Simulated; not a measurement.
# What HF and r²SCAN cost for C4H12BOP

C4H12BOP (SMILES CCC=CO[BH2-][PH3+]) has 19 atoms, and is taken here as neutral and with spin multiplicity 1. A run at the r²SCAN-D4/def2-SVP level (162 basis functions) needed 2.3 s, on 4 threads of an Arm Neoverse V1. Every run below took under ten seconds.

Neighbour distances include: B–P 1.94 Å, C–O 1.35 Å, B–O 1.49 Å, C–C 1.33 to 1.52 Å. Single points, run with an electronic-structure code. Each run used 4 threads of an Arm Neoverse V1.

| Method | Basis | Energy (hartree) | Wall time | Notes |
| --- | --- | --- | --- | --- |
| r²SCAN-D4 | def2-SVP (162 functions) | −600.55638 | 2.3 s | no search from other starts |
| HF | STO-3G (51 functions) | −591.70271 | 0.22 s |  |

No ratio is drawn from the two times, since the runs differ in settings.

The r²SCAN-D4/def2-SVP run was launched with `dft run input.yaml --threads 4 --pin off --max-ram 7830MiB --events-out events.jsonl --progress --plain --runs-dir runs`.

Each time is the wall time of a single run on a shared host, where other jobs can slow it. The program was a development build of December 2026, and later builds may differ in speed. Unless noted, its times include a search for a lower state from other starts. The results hold for the settings shown, and need not be converged.
